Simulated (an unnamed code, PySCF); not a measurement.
# Timings for C4H7N: PBE, CCSD(T) and more

C4H7N (SMILES CC(C)C#N) has 12 atoms, and is taken here as neutral and with spin multiplicity 1. A run at the CCSD(T)/def2-TZVPP level (253 basis functions) finished in 67 s in the unnamed code, on 4 threads of an Intel Xeon Platinum 8488C (Sapphire Rapids).

Neighbour distances: C–N 1.15 Å, C–C 1.46 to 1.53 Å, C–H 1.09 to 1.10 Å. Single points, computed with the unnamed code. Hardware for each run: 4 threads of an Intel Xeon Platinum 8488C (Sapphire Rapids).

| Method | Basis | Energy (hartree) | Correlation energy (hartree) | HOMO–LUMO gap (eV) | Dipole (D) | Wall time | Notes |
| --- | --- | --- | --- | --- | --- | --- | --- |
| LDA | def2-TZVPP (253 functions) | −209.53072 | – | 7.44 | – | 0.90 s |  |
| revPBE-D4 | def2-TZVPP (253 functions) | −211.42474 | – | 7.50 | – | 1.4 s |  |
| B97M-V | def2-TZVPP (253 functions) | −211.45653 | – | 7.99 | – | 4.3 s |  |
| r²SCAN-D4 | def2-TZVPP (253 functions) | −211.33181 | – | 8.17 | 4.17 | 2.6 s | also forces |
| HSE06-D4 | def2-TZVPP (253 functions) | −211.19388 | – | 8.96 | – | 1.9 s |  |
| PBE0-D4 | def2-TZVPP (253 functions) | −211.20685 | – | 9.74 | – | 1.8 s |  |
| ωB97X-V | def2-TZVPP (253 functions) | −211.39888 | – | 14.12 | – | 3.8 s |  |
| B2PLYP | def2-TZVPP (253 functions) | −211.27632 | – | – | – | 3.5 s | 5 frozen orbitals |
| MP2 | def2-QZVPP (495 functions) | −211.00204 | −0.91595 | – | – | 16 s | 5 frozen orbitals |
| RPA@PBE | def2-TZVPP (253 functions) | −211.43268 | −1.40140 | – | – | 3.3 s | 5 frozen orbitals |
| CCSD(T) | def2-TZVPP (253 functions) | −211.01249 | −0.93561 | – | – | 67 s | 5 frozen orbitals |

At the same numerical settings on the same kind of machine, B2PLYP/def2-TZVPP took about 2.6 times as long as revPBE-D4/def2-TZVPP, RPA@PBE/def2-TZVPP about 2.5 times and CCSD(T)/def2-TZVPP about 50 times. No ratio to revPBE-D4/def2-TZVPP is drawn for r²SCAN-D4/def2-TZVPP or MP2/def2-QZVPP, since the runs differ in settings.

Another geometry was used too. Neighbour distances: C–N 1.15 Å, C–C 1.46 to 1.54 Å, C–H 1.09 Å. Single points, run with PySCF 2.14.0. Settings: density fitting. Hardware for each run: 4 threads of an Intel Xeon 6975P-C (Granite Rapids).

| Method | Basis | Energy (hartree) | Correlation energy (hartree) | HOMO–LUMO gap (eV) | Dipole (D) | Notes |
| --- | --- | --- | --- | --- | --- | --- |
| PBE-D4 | def2-TZVPP (253 functions) | −211.18515 | – | 7.49 | 4.06 |  |
| r²SCAN-D4 | def2-TZVPP (253 functions) | −211.33190 | – | 8.18 | 4.18 |  |
| B3LYP-D4 | def2-TZVPP (253 functions) | −211.48191 | – | 9.19 | 4.13 |  |
| B2PLYP | def2-TZVPP (253 functions) | −211.27636 | – | – | – | 5 frozen orbitals |
| MP2 | cc-pVTZ (248 functions) | −210.93354 | −0.86335 | – | – | 5 frozen orbitals |
| CCSD(T) | cc-pVDZ (105 functions) | −210.79576 | −0.78211 | – | – | 5 frozen orbitals |

Neighbour distances at the start: C–N 1.17 Å, C–C 1.47 to 1.54 Å, C–H 1.11 Å. Geometry optimisations, run with the unnamed code.

| Method | Basis | Energy (hartree) | Dipole (D) | Wall time | Hardware |
| --- | --- | --- | --- | --- | --- |
| PBE-D4 | def2-SVP (105 functions) | −210.94829 | 3.81 | 3.4 s | 4 threads, Arm Neoverse V2 |
| r²SCAN-D4 | def2-TZVPP (253 functions) | −211.33190 | 4.18 | 13 s | 4 threads, Intel Xeon 6975P-C (Granite Rapids) |
| B3LYP-D4 | def2-TZVPP (253 functions) | −211.48183 | 4.13 | 14 s | 4 threads, Intel Xeon 6975P-C (Granite Rapids) |

No ratio to PBE-D4/def2-SVP is drawn for r²SCAN-D4/def2-TZVPP or B3LYP-D4/def2-TZVPP, since the runs differ in hardware and settings.

The CCSD(T)/def2-TZVPP run was launched with `dft run in.yaml --threads 4 --pin off --events-out ev --progress --plain --max-ram 10444MiB`.

Each time is the wall time of a single run on a host shared with other jobs, which makes it rough. The unnamed code was a development build of December 2026, and later builds may differ in speed. Unless noted, its times include a search for a lower state from other starts. The results hold for the settings shown, and need not be converged.
